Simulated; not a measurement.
# Timings for CHGaS: PBE, CCSDT(Q) and more

CHGaS has 4 atoms, and is taken here as neutral and with spin multiplicity 5, which need not be its ground state. A run at the CCSDT(Q)/cc-pVDZ level (64 basis functions) finished in 4.6 min, on 1 thread of an Arm Neoverse N1.

Neighbour distances: Ga–C 1.99 Å, C–S 1.68 Å, S–H 1.35 Å. Single points, computed with an electronic-structure code. Settings: cc-pVDZ (64 functions); unrestricted. Hardware for each run: 1 thread of an Arm Neoverse N1.

| Method | Energy (hartree) | Correlation energy (hartree) | Dipole (D) | Wall time | Notes |
| --- | --- | --- | --- | --- | --- |
| PBE | −2360.98044 | – | – | 10 s |  |
| revPBE | −2361.27748 | – | – | 10 s |  |
| r²SCAN | −2361.43844 | – | 1.21 | 18 s | also forces |
| HF | −2359.03597 | – | – | 7.0 s |  |
| B3LYP | −2361.55471 | – | – | 14 s |  |
| HSE06 | −2361.04722 | – | – | 12 s |  |
| PBE0 | −2361.05674 | – | 1.09 | 11 s | also forces |
| B2PLYP | −2360.89238 | – | – | 12 s | 20 frozen orbitals |
| MP2 | −2359.29268 | −0.25671 | – | 6.5 s | 15 frozen orbitals |
| RPA@PBE | −2359.44816 | −0.46185 | – | 15 s | 20 frozen orbitals |
| CCSD(T) | −2359.32323 | −0.28727 | – | 46 s | 20 frozen orbitals; also forces |
| CCSDT(Q) | −2359.32570 | −0.28973 | – | 4.6 min | 20 frozen orbitals |

No ratio to PBE is drawn for the higher levels, because of different settings or searches for a lower state. CCSDT(Q) lies 2.47 millihartree below CCSD(T).

The CCSDT(Q) run was launched with `dft run in.yaml --threads 1 --pin off --events-out ev --progress --plain --max-ram 2393MiB`.

Each time is the wall time of a single run on a shared host, where other jobs can slow it. The times of the program are those of a development build of December 2026. Unless noted, its times include a search for a lower state from other starts. The results hold for the settings shown, and need not be converged.
